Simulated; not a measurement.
# CH3NSi: results and run times by method

CH3NSi (SMILES [CH2][SiH]=[N-]) has 6 atoms, and is taken here with a charge of −1 and with spin multiplicity 2. A run at the r²SCAN-D4/def2-SVPD level (88 basis functions) took 2.1 s, on 2 threads of an Intel Xeon Platinum 8259CL (Cascade Lake). Every run below took under ten seconds.

Neighbour distances: Si–N 1.59 Å, Si–C 1.84 Å, Si–H 1.52 Å, C–H 1.09 to 1.10 Å. Single points, run with an electronic-structure code. Settings: unrestricted. Each one ran with 2 threads of an Intel Xeon Platinum 8259CL (Cascade Lake).
- r²SCAN-D4 (def2-SVPD, 88 functions; no search from other starts): 2.1 s; energy −383.81794 hartree
- HF (STO-3G, 22 functions): 0.36 s; energy −378.14260 hartree

No cost ratio is given, since the runs differ in settings. The highest filled level lies above zero in at least one run, where the extra charge is then held only by the finite basis. ⟨S²⟩ of the unrestricted determinant reaches 1.21, against 0.75 for a pure spin state.

The r²SCAN-D4/def2-SVPD run was launched with `dft run input.yaml --threads 2 --pin off --max-ram 4350MiB --events-out events.jsonl --progress --plain --runs-dir runs`.

Times are wall-clock times, each measured once on a host shared with other jobs, which makes it rough. The times of the program are those of a development build of December 2026. Unless noted, its times include a search for a lower state from other starts. The results hold for the settings shown, and need not be converged.
